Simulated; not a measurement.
# C5H8N2O at 3 levels of theory: results, times and hardware

C5H8N2O (SMILES N=CC1CCN=C1O) has 16 atoms, and is taken here as neutral and with spin multiplicity 1. A run at the CCSD(T)/def2-SVP level (152 basis functions) finished in 74 s, on 2 threads of an Intel Xeon Platinum 8259CL (Cascade Lake).

Neighbour distances include: C–O 1.34 Å, C–N 1.27 to 1.46 Å, C–C 1.51 to 1.55 Å, O–H 0.97 Å. Single points, computed with an electronic-structure code. Each one ran with 2 threads of an Intel Xeon Platinum 8259CL (Cascade Lake).

| Method | Basis | Energy (hartree) | Correlation energy (hartree) | Wall time | Notes |
| --- | --- | --- | --- | --- | --- |
| MP2 | def2-TZVPP (360 functions) | −379.33176 | −1.45086 | 26 s | 8 frozen orbitals |
| CCSD(T) | def2-SVP (152 functions) | −378.72799 | −1.28149 | 74 s | 8 frozen orbitals |

No ratio is drawn from the two times, since the runs differ in settings.

Another geometry was used too. Neighbour distances include: C–O 1.33 Å, C–N 1.25 to 1.44 Å, C–C 1.50 to 1.55 Å, O–H 0.97 Å. Single point, computed with an electronic-structure code. Settings: def2-SVP (152 functions); no search from other starts. r²SCAN-D4 took 3.6 s on 2 threads of an Intel Xeon Platinum 8259CL (Cascade Lake). Result: energy −379.55187 hartree, HOMO–LUMO gap 4.83 eV.

The CCSD(T)/def2-SVP run was launched with `dft run input.yaml --threads 2 --pin off --max-ram 5220MiB --events-out events.jsonl --progress --plain --runs-dir runs`.

Times are wall-clock times, each measured once on a host shared with other jobs, which makes it rough. The times of the program are those of a development build of December 2026. Unless noted, its times include a search for a lower state from other starts. Results belong to these settings; their convergence is not shown here.
